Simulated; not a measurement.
The cost of calculations on C8H20N4O2Ti

C8H20N4O2Ti has 35 atoms, and is taken here as neutral and with spin multiplicity 1. A run at the CCSD(T)/def2-SVP level (327 basis functions) took 59 s, on one NVIDIA H100 GPU and 2 threads of an AMD EPYC 7R13 (Zen 3), building on an earlier run.

Neighbour distances include: Ti–O 1.80 to 1.81 Å, Ti–N 2.07 to 2.30 Å, Ti–C 2.54 to 2.59 Å, C–O 1.39 to 1.40 Å. Single points, run with an electronic-structure code. Settings: no search from other starts. Each run used one NVIDIA H100 GPU and 2 threads of an AMD EPYC 7R13 (Zen 3).

Method     Basis                      Energy (hartree)  Correlation energy (hartree)  HOMO–LUMO gap (eV)  Dipole (D)  Wall time  Notes
PBE-D4     def2-SVP (327 functions)   −1534.34614       –                             2.50                –           3.5 s      started from an earlier run
r²SCAN-D4  def2-TZVP (599 functions)  −1535.83629       –                             2.77                1.65        8.0 s      density fitting; started from an earlier run; also forces
HF         6-31G (193 functions)      −1530.26072       –                             11.52               –           2.5 s
B3LYP-D4   6-31G (193 functions)      −1535.78323       –                             4.15                –           4.5 s
HSE06-D4   def2-TZVP (599 functions)  −1535.20084       –                             3.83                1.90        7.0 s      density fitting; started from an earlier run; also forces
PBE0-D4    def2-SVP (327 functions)   −1534.38984       –                             4.56                –           6.0 s      started from an earlier run
MP2        def2-TZVP (599 functions)  −1533.90829       −3.03114                      –                   –           6.5 s      19 frozen orbitals; started from an earlier run
RPA@PBE    def2-TZVP (599 functions)  −1535.46092       −4.82288                      –                   –           6.5 s      19 frozen orbitals; started from an earlier run
CCSD(T)    def2-SVP (327 functions)   −1532.71529       −2.71818                      –                   –           59 s       19 frozen orbitals; started from an earlier run

No ratio to PBE-D4/def2-SVP is drawn for the higher levels, because of different settings or a start from an earlier run.

The CCSD(T)/def2-SVP run was launched with:
    dft run in.yaml --threads 2 --pin off --events-out ev --progress --plain --max-ram 31744MiB --backend cuda --devices 0, --max-vram 18GiB

Each time is the wall time of a single run on a shared host, where other jobs can slow it. Other jobs may have used the GPU too. The program was a development build of December 2026, and later builds may differ in speed. The results hold for the settings shown, and need not be converged.
